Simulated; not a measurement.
# Timings for C14H30: PBE and PBE0

C14H30 (SMILES CCCCCCCCCCCCCC) has 44 atoms, and is taken here as neutral and with spin multiplicity 3, which need not be its ground state. A run at the PBE0-D4/def2-TZVP level (614 basis functions) took 13 s, on one NVIDIA H100 GPU and 2 threads of an AMD EPYC 7R13 (Zen 3). Every run below took under a minute.

Neighbour distances: C–C 1.53 to 1.54 Å, C–H 1.11 Å. Single points, computed with an electronic-structure code. Settings: def2-TZVP (614 functions); unrestricted; no search from other starts; density fitting. Each one ran with one NVIDIA H100 GPU and 2 threads of an AMD EPYC 7R13 (Zen 3).
- PBE-D4 (started from an earlier run): 12 s; energy −550.72946 hartree
- PBE0-D4: 13 s; energy −550.80240 hartree

No cost ratio is given, since the runs differ in settings.

The PBE0-D4 run was launched with `dft run in.yaml --threads 2 --pin off --events-out ev --progress --plain --max-ram 32768MiB --backend cuda --devices 0, --max-vram 18GiB`.

Each time is the wall time of a single run on a host shared with other jobs, which makes it rough. Other jobs may have used the GPU too. The times of the program are those of a development build of December 2026. The results hold for the settings shown, and need not be converged.
